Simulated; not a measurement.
# C4H9BO2S at 2 levels of theory: results, times and hardware

C4H9BO2S (SMILES COC1COB(C)S1) has 17 atoms, and is taken here as neutral and with spin multiplicity 1. A run at the r²SCAN-D4/def2-SVP level (161 basis functions) needed 2.6 s, on 4 threads of an Arm Neoverse V1. Every run below took under ten seconds.

Neighbour distances include: C–S 1.85 Å, B–S 1.82 Å, C–O 1.39 to 1.41 Å, B–O 1.34 Å. Single points, run with an electronic-structure code. Each run used 4 threads of an Arm Neoverse V1.

| Method | Basis | Energy (hartree) | Wall time | Notes |
| --- | --- | --- | --- | --- |
| r²SCAN-D4 | def2-SVP (161 functions) | −730.82252 | 2.6 s | no search from other starts |
| HF | STO-3G (53 functions) | −720.23144 | 0.24 s |  |

No cost ratio is given, since the runs differ in settings.

The r²SCAN-D4/def2-SVP run was launched with `dft run input.yaml --threads 4 --pin off --max-ram 7830MiB --events-out events.jsonl --progress --plain --runs-dir runs`.

Each time is the wall time of a single run on a host shared with other jobs, which makes it rough. The program was a development build of December 2026, and later builds may differ in speed. Unless noted, its times include a search for a lower state from other starts. The results hold for the settings shown, and need not be converged.
